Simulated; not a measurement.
What PBE and PBE0 cost for B6H4F2

B6H4F2 has 12 atoms, and is taken here with a charge of −2 and with spin multiplicity 3, which need not be its ground state. A run at the PBE0-D4/def2-TZVPD level (338 basis functions) finished in 2.5 min, on 4 threads of an Intel Xeon at 2.7 GHz. Every run below took under five minutes.

Neighbour distances: B–F 1.44 Å, B–B 1.73 to 1.75 Å, B–H 1.23 Å. Single points, computed with an electronic-structure code. Settings: def2-TZVPD (338 functions); unrestricted; no search from other starts. Each run used 4 threads of an Intel Xeon at 2.7 GHz.

Method     Energy (hartree)  Wall time  Notes
PBE-D4     −350.93368        67 s       started from an earlier run
r²SCAN-D4  −351.17207        2.1 min    started from an earlier run
PBE0-D4    −350.95999        2.5 min

No ratio to PBE-D4 is drawn for r²SCAN-D4 or PBE0-D4, because of different settings or a start from an earlier run. The highest filled level lies above zero in at least one run, where the extra charge is then held only by the finite basis.

The PBE0-D4 run was launched with:
    dft run in.yaml --threads 4 --pin off --events-out ev --progress --plain --max-ram 4787MiB

Times are wall-clock times, each measured once on a shared host, where other jobs can slow it. The times of the program are those of a development build of December 2026. Results belong to these settings; their convergence is not shown here.
